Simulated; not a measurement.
# What HF and r²SCAN cost for C4H6BFSi

C4H6BFSi (SMILES BC1=C(F)[SiH2]C=C1) has 13 atoms, and is taken here as neutral and with spin multiplicity 1. A run at the r²SCAN-D4/def2-SVP level (132 basis functions) took 10 s, on 2 threads of an Intel Xeon at 2.5 GHz (Skylake/Cascade Lake). Every run below took under a minute.

Neighbour distances include: Si–C 1.88 to 1.91 Å, C–F 1.34 Å, C–C 1.34 to 1.47 Å, B–C 1.54 Å. Single points, run with an electronic-structure code. Hardware for each run: 2 threads of an Intel Xeon at 2.5 GHz (Skylake/Cascade Lake).
- r²SCAN-D4 (def2-SVP, 132 functions; no search from other starts): 10 s; energy −569.66774 hartree, HOMO–LUMO gap 2.83 eV
- HF (STO-3G, 45 functions): 3.6 s; energy −561.07708 hartree

No ratio is drawn from the two times, since the runs differ in settings. A busy host probably lengthened the run of HF/STO-3G.

The r²SCAN-D4/def2-SVP run was launched with `dft run input.yaml --threads 2 --pin off --max-ram 5220MiB --events-out events.jsonl --progress --plain --runs-dir runs`.

Times are wall-clock times, each measured once on a host shared with other jobs, which makes it rough. The times of the program are those of a development build of December 2026. Unless noted, its times include a search for a lower state from other starts. Results belong to these settings; their convergence is not shown here.
